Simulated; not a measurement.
# Timings for Zr3O4: PBE, MP2 and more

Zr3O4 has 7 atoms, and is taken here with a charge of +1 and with spin multiplicity 4, which need not be its ground state. A run at the MP2/def2-TZVP level (244 basis functions) needed 16 s, on 4 threads of an Arm Neoverse V2, building on an earlier run. Every run below took under a minute.

Neighbour distances: Zr–Zr 2.75 to 3.35 Å, Zr–O 1.91 to 2.00 Å. Single points, run with an electronic-structure code. Settings: unrestricted; no search from other starts. Hardware for each run: 4 threads of an Arm Neoverse V2.

| Method | Basis | Energy (hartree) | Correlation energy (hartree) | Wall time | Notes |
| --- | --- | --- | --- | --- | --- |
| PBE-D4 | def2-TZVP (244 functions) | −442.07878 | – | 27 s | core potential; started from an earlier run |
| r²SCAN-D4 | def2-TZVP (244 functions) | −442.26466 | – | 54 s | core potential; started from an earlier run |
| HF | STO-3G (101 functions) | −10805.50934 | – | 11 s |  |
| LC-ωPBE | def2-TZVP (244 functions) | −442.13675 | – | 30 s | core potential; started from an earlier run |
| PBE0-D4 | def2-TZVP (244 functions) | −441.96548 | – | 33 s | core potential; started from an earlier run |
| B2PLYP | def2-TZVP (244 functions) | −441.84829 | – | 38 s | 4 frozen orbitals; core potential; started from an earlier run |
| MP2 | def2-TZVP (244 functions) | −441.12967 | −1.81553 | 16 s | 4 frozen orbitals; core potential; started from an earlier run |

No ratio to PBE-D4/def2-TZVP is drawn for the higher levels, because of a start from an earlier run.

The MP2/def2-TZVP run was launched with `dft run in.yaml --threads 4 --pin off --events-out ev --progress --plain --max-ram 4787MiB`.

Times are wall-clock times, each measured once on a shared host, where other jobs can slow it. The program was a development build of December 2026, and later builds may differ in speed. The results hold for the settings shown, and need not be converged.
